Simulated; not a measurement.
# Si2HO: results and run times by method

Si2HO has 4 atoms, and is taken here with a charge of −1 and with spin multiplicity 3, which need not be its ground state. A run at the CCSD(T)/def2-TZVPPD level (153 basis functions) took 4.2 min, on 1 thread of an AMD EPYC (Zen 3). Every run below took under five minutes.

Neighbour distances: Si–O 1.69 to 1.71 Å, Si–H 1.57 Å. Single point, run with an electronic-structure code. Settings: def2-TZVPPD (153 functions); unrestricted. CCSD(T) (11 frozen orbitals) took 4.2 min on 1 thread of an AMD EPYC (Zen 3). Result: energy −653.82356 hartree, correlation energy −0.48402 hartree.

The T1 diagnostic reaches 0.074, so coupled cluster is less dependable here than usual.

Another geometry was used too. Neighbour distances: Si–O 1.65 to 1.73 Å, Si–H 1.56 Å. Single point, run with an electronic-structure code. Settings: def2-SVPD (79 functions); unrestricted; no search from other starts. r²SCAN-D4 took 8.4 s on 1 thread of an AMD EPYC (Zen 3). Result: energy −654.47180 hartree.

The highest filled level lies above zero in at least one run, where the extra charge is then held only by the finite basis.

The CCSD(T)/def2-TZVPPD run was launched with `dft run input.yaml --threads 1 --pin off --max-ram 2610MiB --events-out events.jsonl --progress --plain --runs-dir runs`.

Each time is the wall time of a single run on a host shared with other jobs, which makes it rough. The program was a development build of December 2026, and later builds may differ in speed. Unless noted, its times include a search for a lower state from other starts. Results belong to these settings; their convergence is not shown here.
